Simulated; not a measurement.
# What PBE and PBE0 cost for C5H4Cl3FTi

C5H4Cl3FTi has 14 atoms, and is taken here as neutral and with spin multiplicity 3, which need not be its ground state. A run at the PBE0-D4/def2-TZVP level (366 basis functions) finished in 5.2 min, on 4 threads of an Arm Neoverse V1. Every run below took under ten minutes.

Neighbour distances include: Ti–Cl 2.21 to 2.22 Å, Ti–C 2.34 to 2.43 Å, C–F 1.33 Å, C–C 1.42 to 1.43 Å. Single points, computed with an electronic-structure code. Settings: def2-TZVP (366 functions); unrestricted; no search from other starts. Each one ran with 4 threads of an Arm Neoverse V1.
- PBE-D4 (started from an earlier run): 62 s; energy −2522.03070 hartree
- r²SCAN-D4 (started from an earlier run): 2.8 min; energy −2522.87442 hartree
- PBE0-D4: 5.2 min; energy −2522.15987 hartree

No ratio to PBE-D4 is drawn for r²SCAN-D4 or PBE0-D4, because of different settings or a start from an earlier run.

The PBE0-D4 run was launched with `dft run in.yaml --threads 4 --pin off --events-out ev --progress --plain --max-ram 6963MiB`.

Each time is the wall time of a single run on a host shared with other jobs, which makes it rough. The times of the program are those of a development build of December 2026. Results belong to these settings; their convergence is not shown here.
